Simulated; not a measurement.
# How long does CCSDT(Q) take for TaN2?

TaN2 has 3 atoms, and is taken here as neutral and with spin multiplicity 2. A run at the CCSDT(Q)/def2-SVP level (60 basis functions) needed 44 s, on one NVIDIA H100 GPU and 2 threads of an AMD EPYC 7R13 (Zen 3). Every run below took under five minutes.

Neighbour distances: Ta–N 1.75 Å. Single points, run with an electronic-structure code. Settings: def2-SVP (60 functions); unrestricted; core potential.

| Method | Energy (hartree) | Correlation energy (hartree) | Wall time | Hardware | Notes |
| --- | --- | --- | --- | --- | --- |
| LDA | −165.30072 | – | 3.7 s | 1 thread, AMD EPYC 7R13 (Zen 3) |  |
| PBE | −166.20926 | – | 11 s | 1 thread, AMD EPYC 7R13 (Zen 3) |  |
| r²SCAN | −166.25108 | – | 12 s | 1 thread, AMD EPYC 7R13 (Zen 3) |  |
| HF | −165.01348 | – | 7.5 s | 1 thread, AMD EPYC 7R13 (Zen 3) |  |
| B3LYP | −166.29408 | – | 2.3 s | 1 thread, AMD EPYC 7R13 (Zen 3) |  |
| PBE0 | −166.13315 | – | 2.4 s | 1 thread, AMD EPYC 7R13 (Zen 3) |  |
| ωB97M-V | −166.13807 | – | 11 s | 1 thread, AMD EPYC 7R13 (Zen 3) |  |
| B2PLYP | −165.99928 | – | 4.0 s | 1 thread, AMD EPYC 7R13 (Zen 3) | 6 frozen orbitals |
| RPA@PBE | −165.67341 | −0.72983 | 14 s | 1 thread, AMD EPYC 7R13 (Zen 3) | 6 frozen orbitals |
| CCSD(T) | −165.50621 | −0.49344 | 72 s | 1 thread, AMD EPYC 7R13 (Zen 3) | 6 frozen orbitals |
| CCSDT(Q) | −165.51466 | −0.50188 | 44 s | 1 × NVIDIA H100 + 2 threads, AMD EPYC 7R13 (Zen 3) | 6 frozen orbitals |

No ratio to PBE is drawn for the higher levels, because of different hardware or searches for a lower state. ⟨S²⟩ of the unrestricted determinant reaches 2.37, against 0.75 for a pure spin state. CCSDT(Q) lies 8.45 millihartree below CCSD(T). The T1 diagnostic reaches 0.100, so coupled cluster is less dependable here than usual.

The CCSDT(Q) run was launched with `dft run in.yaml --threads 2 --pin off --events-out ev --progress --plain --max-ram 24576MiB --backend cuda --devices 0, --max-vram 18GiB`.

Each time is the wall time of a single run on a host shared with other jobs, which makes it rough. Other jobs may have used the GPU too. The program was a development build of December 2026, and later builds may differ in speed. Unless noted, its times include a search for a lower state from other starts. The results hold for the settings shown, and need not be converged.
